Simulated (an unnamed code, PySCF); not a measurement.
C10H14O at 2 levels of theory: results, times and hardware

C10H14O (SMILES CC1(C)C2CC=C(C=O)C1C2) has 25 atoms, and is taken here as neutral and with spin multiplicity 1. An NMR calculation at the PBE0/pcSseg-1 level (257 basis functions) finished in 65 s in PySCF, on 1 thread of an Intel Xeon Platinum 8488C (Sapphire Rapids).

Neighbour distances: C–O 1.21 Å, C–C 1.35 to 1.57 Å, C–H 1.10 to 1.12 Å. NMR calculation, computed with PySCF 2.14.0 (with in-house routines). Settings: pcSseg-1 (257 functions); density fitting; continuum solvent, dichloromethane. PBE0 took 65 s on 1 thread of an Intel Xeon Platinum 8488C (Sapphire Rapids). Result: mean C shielding 109.5 ppm, mean H shielding 28.68 ppm, HOMO–LUMO gap 5.65 eV.

Neighbour distances at the start: C–O 1.21 Å, C–C 1.34 to 1.56 Å, C–H 1.08 to 1.11 Å. Geometry optimisation, run with the unnamed code. Settings: def2-SVP (224 functions); PBE-D4 on 8 threads of an Arm Neoverse V2. Result: energy −463.76087 hartree, dipole 3.33 D.

Times are wall-clock times, each measured once on a shared host, where other jobs can slow it. The results hold for the settings shown, and need not be converged.
